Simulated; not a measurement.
# What HF and r²SCAN cost for BSiH3Br

BSiH3Br (SMILES [BH3-][Si]Br) has 6 atoms, and is taken here with a charge of −1 and with spin multiplicity 3, which need not be its ground state. A run at the r²SCAN-D4/def2-SVPD level (109 basis functions) finished in 1.6 s, on 2 threads of an Intel Xeon 6975P-C (Granite Rapids). Every run below took under ten seconds.

Neighbour distances: Si–Br 2.50 Å, B–Si 1.99 Å, B–H 1.21 Å. Single points, computed with an electronic-structure code. Settings: unrestricted. Each run used 2 threads of an Intel Xeon 6975P-C (Granite Rapids).
- r²SCAN-D4 (def2-SVPD, 109 functions; no search from other starts): 1.6 s; energy −2889.84909 hartree
- HF (STO-3G, 35 functions): 0.12 s; energy −2856.24894 hartree

No ratio is drawn from the two times, since the runs differ in settings. The highest filled level lies above zero in at least one run, where the extra charge is then held only by the finite basis.

The r²SCAN-D4/def2-SVPD run was launched with `dft run input.yaml --threads 2 --pin off --max-ram 4350MiB --events-out events.jsonl --progress --plain --runs-dir runs`.

Each time is the wall time of a single run on a host shared with other jobs, which makes it rough. The program was a development build of December 2026, and later builds may differ in speed. Unless noted, its times include a search for a lower state from other starts. Results belong to these settings; their convergence is not shown here.
